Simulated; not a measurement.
CH5In at 9 levels of theory: results, times and hardware

CH5In has 7 atoms, and is taken here with a charge of +1 and with spin multiplicity 2. A run at the CCSD(T)/def2-TZVP level (111 basis functions) finished in 3.1 min, on 1 thread of an Arm Neoverse V2. Every run below took under five minutes.

Neighbour distances: In–C 2.15 Å, In–H 1.73 Å, C–H 1.09 Å. Single points, run with an electronic-structure code. Settings: def2-TZVP (111 functions); unrestricted; core potential. Hardware for each run: 1 thread of an Arm Neoverse V2.

Method     Energy (hartree)  Correlation energy (hartree)  Wall time  Notes
PBE        −230.80942        –                             16 s
SVWN5      −230.14141        –                             11 s
r²SCAN     −230.91671        –                             33 s
HF         −229.64405        –                             11 s
B3LYP      −230.94661        –                             24 s
CAM-B3LYP  −230.81891        –                             25 s
PBE0       −230.81644        –                             19 s
MP2        −230.07020        −0.42614                      17 s       5 frozen orbitals
CCSD(T)    −230.11376        −0.46970                      3.1 min    5 frozen orbitals

No ratio to PBE is drawn for the higher levels, because of different settings or searches for a lower state. MP2 gives 91 % of the correlation energy of CCSD(T).

The CCSD(T) run was launched with:
    dft run job.yaml --threads 1 --pin off --max-ram 2610MiB --events-out events.jsonl --progress --plain --runs-dir runs

Times are wall-clock times, each measured once on a shared host, where other jobs can slow it. The program was a development build of December 2026, and later builds may differ in speed. Unless noted, its times include a search for a lower state from other starts. The results hold for the settings shown, and need not be converged.
